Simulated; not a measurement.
# How long does CCSD(T) take for AlSiCl?

AlSiCl has 3 atoms, and is taken here with a charge of +1 and with spin multiplicity 2. A run at the CCSD(T)/def2-QZVPP level (210 basis functions) took 77 s, on 4 threads of an Arm Neoverse V2. Every run below took under five minutes.

Neighbour distances: Al–Cl 2.10 Å, Al–Si 2.36 Å. Single points, computed with an electronic-structure code. Settings: unrestricted.

| Method | Basis | Energy (hartree) | Correlation energy (hartree) | Wall time | Hardware | Notes |
| --- | --- | --- | --- | --- | --- | --- |
| BLYP | def2-QZVPP (210 functions) | −991.89698 | – | 24 s | 1 thread, Arm Neoverse V2 |  |
| PBE | def2-QZVPP (210 functions) | −991.41003 | – | 22 s | 1 thread, Arm Neoverse V2 |  |
| B97M-V | def2-QZVPP (210 functions) | −991.62126 | – | 37 s | 1 thread, Arm Neoverse V2 |  |
| r²SCAN | def2-QZVPP (210 functions) | −991.78564 | – | 81 s | 1 thread, Arm Neoverse V2 |  |
| HF | def2-QZVPP (210 functions) | −990.14591 | – | 40 s | 1 thread, Arm Neoverse V2 |  |
| B3LYP | def2-QZVPP (210 functions) | −991.93231 | – | 22 s | 1 thread, Arm Neoverse V2 |  |
| PBE0 | def2-QZVPP (210 functions) | −991.48751 | – | 24 s | 1 thread, Arm Neoverse V2 |  |
| ωB97M-V | def2-QZVPP (210 functions) | −991.82257 | – | 35 s | 1 thread, Arm Neoverse V2 |  |
| B2PLYP | def2-QZVPP (210 functions) | −991.51991 | – | 37 s | 1 thread, Arm Neoverse V2 | 15 frozen orbitals |
| CCSD(T) | def2-TZVPP (126 functions) | −990.47208 | −0.35342 | 22 s | 1 × NVIDIA H100 + 2 threads, AMD EPYC 7R13 (Zen 3) | 15 frozen orbitals |
| CCSD(T) | def2-QZVPP (210 functions) | −990.52639 | −0.38045 | 77 s | 4 threads, Arm Neoverse V2 | 15 frozen orbitals |

No ratio to PBE/def2-QZVPP is drawn for the higher levels, because of different hardware or settings or searches for a lower state. ⟨S²⟩ of the unrestricted determinant reaches 1.10, against 0.75 for a pure spin state. The T1 diagnostic reaches 0.068, so coupled cluster is less dependable here than usual.

The CCSD(T)/def2-QZVPP run was launched with `dft run in.yaml --threads 4 --pin off --events-out ev --progress --plain --max-ram 9574MiB`.

Each time is the wall time of a single run on a shared host, where other jobs can slow it. Other jobs may have used the GPU too. The times of the program are those of a development build of December 2026. Unless noted, its times include a search for a lower state from other starts. The results hold for the settings shown, and need not be converged.
